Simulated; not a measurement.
# How long does r²SCAN take for As4Te6?

As4Te6 has 10 atoms, and is taken here as neutral and with spin multiplicity 3, which need not be its ground state. A run at the r²SCAN-D4/def2-SVP level (284 basis functions) took 2.0 min, on 4 threads of an Arm Neoverse V1, building on an earlier run. Every run below took under five minutes.

Neighbour distances: As–Te 2.53 to 2.96 Å. Single points, computed with an electronic-structure code. Settings: def2-SVP (284 functions); unrestricted; no search from other starts; core potential. Hardware for each run: 4 threads of an Arm Neoverse V1.
- PBE-D4: 91 s; energy −10549.45105 hartree
- r²SCAN-D4 (started from an earlier run): 2.0 min; energy −10551.37757 hartree

No ratio is drawn from the two times, since the runs differ in settings.

The r²SCAN-D4 run was launched with `dft run in.yaml --threads 4 --pin off --events-out ev --progress --plain --max-ram 6963MiB`.

Times are wall-clock times, each measured once on a shared host, where other jobs can slow it. The program was a development build of December 2026, and later builds may differ in speed. The results hold for the settings shown, and need not be converged.
